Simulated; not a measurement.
# AlSi3H8F at 2 levels of theory: results, times and hardware

AlSi3H8F has 13 atoms, and is taken here with a charge of −1 and with spin multiplicity 2. A run at the LC-ωPBE/def2-SVPD level (183 basis functions) took 7.0 s, on 4 threads of an Arm Neoverse V1. Every run below took under a minute.

Neighbour distances include: Si–Si 2.34 to 2.35 Å, Al–Si 2.47 Å, Si–F 1.62 Å, Si–H 1.48 to 1.53 Å. Single points, computed with an electronic-structure code. Settings: unrestricted. Each one ran with 4 threads of an Arm Neoverse V1.

| Method | Basis | Energy (hartree) | Wall time | Notes |
| --- | --- | --- | --- | --- |
| LDA | cc-pVTZ (278 functions) | −1210.44820 | 26 s |  |
| LC-ωPBE | def2-SVPD (183 functions) | −1214.75607 | 7.0 s | no search from other starts; also forces |

No cost ratio is given, since the runs differ in settings.

The LC-ωPBE/def2-SVPD run was launched with `dft run in.yaml --threads 4 --pin off --events-out ev --progress --plain --max-ram 10444MiB`.

Times are wall-clock times, each measured once on a host shared with other jobs, which makes it rough. The times of the program are those of a development build of December 2026. Unless noted, its times include a search for a lower state from other starts. Results belong to these settings; their convergence is not shown here.
